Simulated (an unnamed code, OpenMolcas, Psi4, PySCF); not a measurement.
The cost of calculations on GeH3O

GeH3O (SMILES [O][GeH3]) has 5 atoms, and is taken here as neutral and with spin multiplicity 4, which need not be its ground state. A run at the CCSD(T)/def2-TZVP level (97 basis functions) needed 1.8 min in the unnamed code, on 1 thread of an Arm Neoverse V1.

Neighbour distances: Ge–O 1.79 Å, Ge–H 1.54 Å. Single points, run with the unnamed code. Settings: unrestricted. Each run used 1 thread of an Arm Neoverse V1.

Method    Basis                     Energy (hartree)  Correlation energy (hartree)  Wall time  Notes
BLYP      def2-TZVP (97 functions)  −2153.80659       –                             12 s
PBE       def2-TZVP (97 functions)  −2153.36446       –                             11 s
r²SCAN    def2-TZVP (97 functions)  −2153.71269       –                             24 s
HF        def2-TZVP (97 functions)  −2151.73983       –                             8.7 s
B3LYP     def2-TZVP (97 functions)  −2153.80422       –                             18 s
PBE0      def2-TZVP (97 functions)  −2153.40787       –                             17 s
ωB97M-V   def2-TZVP (97 functions)  −2153.59266       –                             2.1 min
B2PLYP    def2-TZVP (97 functions)  −2153.31896       –                             20 s       10 frozen orbitals
MP2       def2-TZVP (97 functions)  −2152.14972       −0.40989                      6.0 s      10 frozen orbitals
RPA@PBE   def2-TZVP (97 functions)  −2152.42953       −0.78779                      20 s       10 frozen orbitals
CCSD(T)   def2-TZVP (97 functions)  −2152.20640       −0.46657                      1.8 min    10 frozen orbitals
CCSDT     STO-3G (26 functions)     −2127.13183       −0.06068                      2.5 s      10 frozen orbitals
CCSDT(Q)  STO-3G (26 functions)     −2127.13186       −0.06071                      3.6 s      10 frozen orbitals
full CI   STO-3G (26 functions)     −2127.13186       –                             48 s       10 frozen orbitals

No ratio to PBE/def2-TZVP is drawn for the higher levels, because of different settings or searches for a lower state. MP2/def2-TZVP gives 88 % of the correlation energy of CCSD(T)/def2-TZVP. The T1 diagnostic reaches 0.046, so coupled cluster is less dependable here than usual.

The geometry is the same as above. Single points, run with Psi4 1.11. Settings: def2-TZVP (97 functions); unrestricted.

Method  Energy (hartree)  Correlation energy (hartree)  Dipole (D)  Hardware                                             Notes
PBE     −2153.36446       –                             0.19        1 thread, AMD EPYC 7R43 (Zen 3)
M06-L   −2153.68427       –                             0.60        1 thread, Intel Xeon 6975P-C (Granite Rapids)        also forces
HF      −2151.73983       –                             2.69        1 thread, Intel Xeon 6975P-C (Granite Rapids)
BHLYP   −2153.69066       –                             1.43        1 thread, Intel Xeon 6975P-C (Granite Rapids)        also forces
B2PLYP  −2153.31897       –                             –           1 thread, Intel Xeon Platinum 8259CL (Cascade Lake)  10 frozen orbitals; density fitting for correlation
MP2     −2152.14972       −0.40989                      –           1 thread, Intel Xeon 6975P-C (Granite Rapids)        10 frozen orbitals
MP3     −2152.16992       −0.43009                      –           1 thread, AMD EPYC 7R43 (Zen 3)                      10 frozen orbitals
CCSD    −2152.18945       −0.44963                      –           1 thread, Intel Xeon Platinum 8259CL (Cascade Lake)  10 frozen orbitals

MP2 gives 91 % of the correlation energy of CCSD. The T1 diagnostic reaches 0.065, so coupled cluster is less dependable here than usual.

The geometry is the same as above. Single points, run with OpenMolcas 26.06. Settings: def2-TZVP (97 functions); unrestricted. Hardware for each run: 1 thread of an AMD EPYC 7R43 (Zen 3).

Method  Energy (hartree)  Dipole (D)
PBE     −2153.36446       0.19
r²SCAN  −2153.71256       0.53
HF      −2151.73983       2.69
B3LYP   −2153.80422       0.47

The geometry is the same as above. Single points, run with PySCF 2.14.0. Settings: def2-TZVP (97 functions); unrestricted. Hardware for each run: 1 thread of an Arm Neoverse V1.

Method   Energy (hartree)  Correlation energy (hartree)  Dipole (D)  Notes
revPBE   −2153.58143       –                             0.23
r²SCAN   −2153.71268       –                             0.53
PBE0     −2153.40787       –                             0.77
CCSD(T)  −2152.20640       −0.46657                      –           10 frozen orbitals

The T1 diagnostic reaches 0.046, so coupled cluster is less dependable here than usual.

The CCSD(T)/def2-TZVP (unnamed code) run was launched with:
    dft run run.yaml --threads 1 --pin off --max-ram 3480MiB --events-out events.jsonl --progress --plain --runs-dir runs

Times are wall-clock times, each measured once on a host shared with other jobs, which makes it rough. The unnamed code was a development build of December 2026, and later builds may differ in speed. Unless noted, its times include a search for a lower state from other starts. Results belong to these settings; their convergence is not shown here.
